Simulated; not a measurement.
# The cost of calculations on C2H5B

C2H5B (SMILES [CH2][BH-]=C) has 8 atoms, and is taken here with a charge of −1 and with spin multiplicity 2. A run at the CCSD(T)/def2-SVPD level (100 basis functions) needed 20 s, on 2 threads of an Intel Xeon at 2.5 GHz (Skylake/Cascade Lake). Every run below took under a minute.

Neighbour distances: B–C 1.51 Å, C–H 1.10 Å, B–H 1.24 Å. Single points, computed with an electronic-structure code. Settings: unrestricted. Each one ran with 2 threads of an Intel Xeon at 2.5 GHz (Skylake/Cascade Lake).

| Method | Basis | Energy (hartree) | Correlation energy (hartree) | Wall time | Notes |
| --- | --- | --- | --- | --- | --- |
| PBE0 | def2-TZVPD (156 functions) | −103.92198 | – | 8.1 s | also forces |
| MP2 | def2-TZVPPD (196 functions) | −103.74854 | −0.44180 | 6.3 s | 3 frozen orbitals |
| CCSD(T) | def2-SVPD (100 functions) | −103.63452 | −0.44093 | 20 s | 3 frozen orbitals |

No ratio to PBE0/def2-TZVPD is drawn for MP2/def2-TZVPPD or CCSD(T)/def2-SVPD, since the runs differ in settings. The highest filled level lies above zero in at least one run, where the extra charge is then held only by the finite basis. ⟨S²⟩ of the unrestricted determinant reaches 0.92, against 0.75 for a pure spin state.

Another geometry was used too. Neighbour distances: B–C 1.49 Å, C–H 1.09 Å, B–H 1.22 Å. Single point, run with an electronic-structure code. Settings: def2-SVPD (100 functions); unrestricted; no search from other starts. r²SCAN-D4 took 5.4 s on 2 threads of an Intel Xeon at 2.5 GHz (Skylake/Cascade Lake). Result: energy −103.88190 hartree.

The CCSD(T)/def2-SVPD run was launched with `dft run input.yaml --threads 2 --pin off --max-ram 4350MiB --events-out events.jsonl --progress --plain --runs-dir runs`.

Each time is the wall time of a single run on a host shared with other jobs, which makes it rough. The times of the program are those of a development build of December 2026. Unless noted, its times include a search for a lower state from other starts. Results belong to these settings; their convergence is not shown here.
